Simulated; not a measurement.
# The cost of calculations on K2CaF4

The system is a crystal of composition K2CaF4. A run at the r²SCAN level (7 atoms, 8×8×8 k mesh) took 4.8 min, on 1 thread of an Intel Xeon at 2.5 GHz (Skylake/Cascade Lake). Every run below took under ten minutes.

Cell: 7 atoms, space group I4/mmm, edges of 7.507 Å, angles of 145.5°, 145.5° and 49.5°, 19.27 Å³ per atom. Single points with forces, stress, bands on a path, DOS, Bader charges, populations and fields on a grid, computed with an electronic-structure code. Settings: an 8×8×8 k mesh; no spin polarisation. Each one ran with 1 thread of an Intel Xeon at 2.5 GHz (Skylake/Cascade Lake).

| Method | Basis | Gap (eV) | Pressure (GPa) | Largest force (eV/Å) | Wall time |
| --- | --- | --- | --- | --- | --- |
| PBE | PAW, 420 eV | 5.83 | 0.0 | 0.002 | 3.5 min |
| r²SCAN | PAW, 500 eV | 6.55 | −1.9 | 0.082 | 4.8 min |

No cost ratio is given, since the runs differ in settings.

The r²SCAN run was launched with `dft run input.yaml --threads 1 --pin off --max-ram 2560MiB --backend cpu --events-out ev --progress --plain --runs-dir out`.

Each time is the wall time of a single run on a host shared with other jobs, which makes it rough. The times of the program are those of a development build of December 2026. Gaps are read on the k mesh, which can miss the band edges. Results belong to these settings; their convergence is not shown here.
